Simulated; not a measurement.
The cost of calculations on C6H7FS

C6H7FS (SMILES FC1C=CC=C(S)C1) has 15 atoms, and is taken here as neutral and with spin multiplicity 1. A run at the CCSD(T)/def2-SVP level (151 basis functions) took 4.3 min, on 2 threads of an AMD EPYC (Zen 3).

Neighbour distances include: C–S 1.76 Å, C–F 1.38 Å, C–C 1.34 to 1.52 Å, S–H 1.35 Å. Single points, run with an electronic-structure code. Each one ran with 2 threads of an AMD EPYC (Zen 3).

Method   Basis                       Energy (hartree)  Correlation energy (hartree)  Wall time  Notes
MP2      def2-TZVPP (357 functions)  −729.74207        −1.38629                      1.7 min    12 frozen orbitals
CCSD(T)  def2-SVP (151 functions)    −729.05440        −1.21539                      4.3 min    12 frozen orbitals

No cost ratio is given, since the runs differ in settings.

Another geometry was used too. Neighbour distances include: C–S 1.76 Å, C–F 1.38 Å, C–C 1.33 to 1.53 Å, S–H 1.33 Å. Single point, run with an electronic-structure code. Settings: def2-SVP (151 functions); no search from other starts. r²SCAN-D4 took 9.9 s on 2 threads of an AMD EPYC (Zen 3). Result: energy −730.27179 hartree, HOMO–LUMO gap 3.29 eV.

The CCSD(T)/def2-SVP run was launched with:
    dft run input.yaml --threads 2 --pin off --max-ram 5220MiB --events-out events.jsonl --progress --plain --runs-dir runs

Times are wall-clock times, each measured once on a host shared with other jobs, which makes it rough. The times of the program are those of a development build of December 2026. Unless noted, its times include a search for a lower state from other starts. Results belong to these settings; their convergence is not shown here.
